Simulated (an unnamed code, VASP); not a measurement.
# Timings for Al2O2: PBE, HSE06 and more

The system is a slab of composition Al2O2. A run at the HSE06 level (4 atoms, 6×6×1 k mesh) needed 12 s in the unnamed code, on one NVIDIA H100 GPU and 2 threads of an AMD EPYC 7R13 (Zen 3).

Cell: 4 atoms, edges of 2.940, 2.940 and 31.505 Å, angles of 90°, 90° and 120°. Single points with forces and stress, run with the unnamed code. Settings: no spin polarisation.

| Method | Basis | k mesh | Gap (eV) | Largest force (eV/Å) | Wall time | Hardware | Notes |
| --- | --- | --- | --- | --- | --- | --- | --- |
| PBE | PAW, 420 eV | 9×9×1 | 1.40 | 0.373 | 3.3 s | 4 threads, Arm Neoverse N1 | also fields on a grid |
| r²SCAN | PAW, 500 eV | 12×12×1 | 1.45 | 0.002 | 7.4 s | 4 threads, Arm Neoverse V1 | also bands on a path and fields on a grid |
| HSE06 | PAW, 420 eV | 6×6×1 | 1.81 | 0.038 | 12 s | 1 × NVIDIA H100 + 2 threads, AMD EPYC 7R13 (Zen 3) | also bands on a path |
| HSE06 | PAW, 420 eV | 9×9×1 | 1.97 | 0.038 | 92 s | 4 threads, Arm Neoverse V1 | also bands on a path |

No ratio to PBE is drawn for r²SCAN, HSE06 (GPU) or HSE06 (CPU), since the runs differ in hardware and settings. From PBE to HSE06 (CPU) the gap goes from 1.40 to 1.97 eV.

The cell is the same as above. Single points with forces and stress, run with VASP 6.6.1. Settings: a 9×9×1 k mesh; no spin polarisation.

| Method | Basis | Gap (eV) | Largest force (eV/Å) | Hardware | Notes |
| --- | --- | --- | --- | --- | --- |
| PBE | PAW (Al, O), 520 eV | 1.41 | 0.352 | 1 MPI rank, AMD EPYC (Zen 5) | also fields on a grid |
| r²SCAN | PAW (Al, O), 580 eV | 1.57 | 0.038 | 1 MPI rank, Intel Xeon |  |
| HSE06 | PAW (Al, O), 520 eV | 2.02 | 0.052 | 1 MPI rank, AMD EPYC (Zen 3) |  |

From PBE to HSE06 the gap goes from 1.41 to 2.02 eV.

Each step of the HSE06 (VASP) run was launched with `mpirun -np 1 vasp_std > vasp.out`.

Times are wall-clock times, each measured once on a shared host, where other jobs can slow it. Other jobs may have used the GPU too. The unnamed code was a development build of December 2026, and later builds may differ in speed. Gaps lie between the cell's highest filled and lowest empty level on the k mesh. Results belong to these settings; their convergence is not shown here.
